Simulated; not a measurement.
# Timings for C2H6F3InSe: PBE, CCSD(T) and more

C2H6F3InSe has 13 atoms, and is taken here as neutral and with spin multiplicity 1. A run at the CCSD(T)/def2-SVP level (158 basis functions) took 1.7 min, on 4 threads of an Arm Neoverse V1, building on an earlier run.

Neighbour distances: In–Se 2.75 Å, In–F 1.96 to 1.99 Å, C–Se 1.97 Å, C–H 1.10 Å. Single points, run with an electronic-structure code. Settings: no search from other starts. Hardware for each run: 4 threads of an Arm Neoverse V1.

| Method | Basis | Energy (hartree) | Correlation energy (hartree) | HOMO–LUMO gap (eV) | Wall time | Notes |
| --- | --- | --- | --- | --- | --- | --- |
| PBE-D4 | def2-TZVP (289 functions) | −2970.58414 | – | 4.28 | 4.5 s | core potential; started from an earlier run |
| revPBE-D4 | def2-TZVP (289 functions) | −2971.07860 | – | 4.37 | 4.6 s | core potential; started from an earlier run |
| r²SCAN-D4 | def2-TZVP (289 functions) | −2971.22047 | – | 4.81 | 9.5 s | core potential; started from an earlier run |
| HF | STO-3G (76 functions) | −8428.88132 | – | 15.72 | 0.80 s |  |
| PBE0-D4 | def2-TZVP (289 functions) | −2970.66335 | – | 6.45 | 9.0 s | core potential; started from an earlier run |
| ωB97M-V | def2-TZVP (289 functions) | −2971.01734 | – | 10.48 | 24 s | core potential; started from an earlier run |
| MP2 | def2-TZVP (289 functions) | −2968.53415 | −1.66357 | – | 11 s | 18 frozen orbitals; core potential; started from an earlier run |
| RPA@PBE | def2-TZVP (289 functions) | −2969.27197 | −2.51806 | – | 16 s | 18 frozen orbitals; core potential; started from an earlier run |
| CCSD(T) | def2-SVP (158 functions) | −2967.34510 | −1.25412 | – | 1.7 min | 18 frozen orbitals; core potential; started from an earlier run |

No ratio to PBE-D4/def2-TZVP is drawn for the higher levels, because of different settings or a start from an earlier run.

The CCSD(T)/def2-SVP run was launched with `dft run in.yaml --threads 4 --pin off --events-out ev --progress --plain --max-ram 4787MiB`.

Each time is the wall time of a single run on a shared host, where other jobs can slow it. The program was a development build of December 2026, and later builds may differ in speed. The results hold for the settings shown, and need not be converged.
